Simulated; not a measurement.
# Ru2CoSi3: results and run times by method

The system is a crystal of composition Ru2CoSi3. A run at the r²SCAN level (6 atoms, 12×12×6 k mesh) took 5.9 min, on 1 thread of an Intel Xeon at 2.7 GHz.

Cell: 6 atoms, space group P4/mmm, edges of 2.917, 2.917 and 8.497 Å, angles of 90°, 12.05 Å³ per atom. Single points with forces, stress, bands on a path, DOS, Bader charges, populations and fields on a grid, run with an electronic-structure code. Settings: a 12×12×6 k mesh. Each run used 1 thread of an Intel Xeon at 2.7 GHz.

| Method | Basis | Gap (eV) | Pressure (GPa) | Largest force (eV/Å) | Net moment (μB) | Wall time | Notes |
| --- | --- | --- | --- | --- | --- | --- | --- |
| PBE | PAW, 420 eV | none | 0.0 | 0.001 | – | 2.5 min | no spin polarisation; started from an earlier run |
| r²SCAN | PAW, 500 eV | none | −5.1 | 0.322 | 1.03 | 5.9 min | spin-polarised |

No cost ratio is given, since the runs differ in settings.

The r²SCAN run was launched with `dft run input.yaml --threads 1 --pin off --max-ram 2560MiB --backend cpu --events-out ev --progress --plain --runs-dir out`.

Times are wall-clock times, each measured once on a shared host, where other jobs can slow it. The times of the program are those of a development build of December 2026. With spin, its times can include a search for a lower state. Some runs may not have reached the lowest state. The results hold for the settings shown, and need not be converged.
